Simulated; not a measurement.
# GaGeH2SF: results and run times by method

GaGeH2SF (SMILES [F][GeH2][S][Ga]) has 6 atoms, and is taken here as neutral and with spin multiplicity 1. A run at the CCSD(T)/def2-SVP level (106 basis functions) finished in 16 s, on 2 threads of an AMD EPYC 7R43 (Zen 3). Every run below took under a minute.

Neighbour distances: Ge–S 2.19 Å, Ga–S 2.33 Å, Ge–F 1.75 Å, Ge–H 1.53 to 1.55 Å. Single points, run with an electronic-structure code. Each run used 2 threads of an AMD EPYC 7R43 (Zen 3).

| Method | Basis | Energy (hartree) | Correlation energy (hartree) | HOMO–LUMO gap (eV) | Dipole (D) | Wall time | Notes |
| --- | --- | --- | --- | --- | --- | --- | --- |
| PBE0 | def2-TZVPD (212 functions) | −4500.50509 | – | 4.94 | 2.91 | 15 s | also forces |
| MP2 | def2-TZVPP (197 functions) | −4497.78983 | −0.87634 | – | – | 11 s | 24 frozen orbitals |
| CCSD(T) | def2-SVP (106 functions) | −4496.89713 | −0.76672 | – | – | 16 s | 24 frozen orbitals |

No ratio to PBE0/def2-TZVPD is drawn for MP2/def2-TZVPP or CCSD(T)/def2-SVP, since the runs differ in settings.

The CCSD(T)/def2-SVP run was launched with `dft run input.yaml --threads 2 --pin off --max-ram 4350MiB --events-out events.jsonl --progress --plain --runs-dir runs`.

Times are wall-clock times, each measured once on a host shared with other jobs, which makes it rough. The times of the program are those of a development build of December 2026. Unless noted, its times include a search for a lower state from other starts. The results hold for the settings shown, and need not be converged.
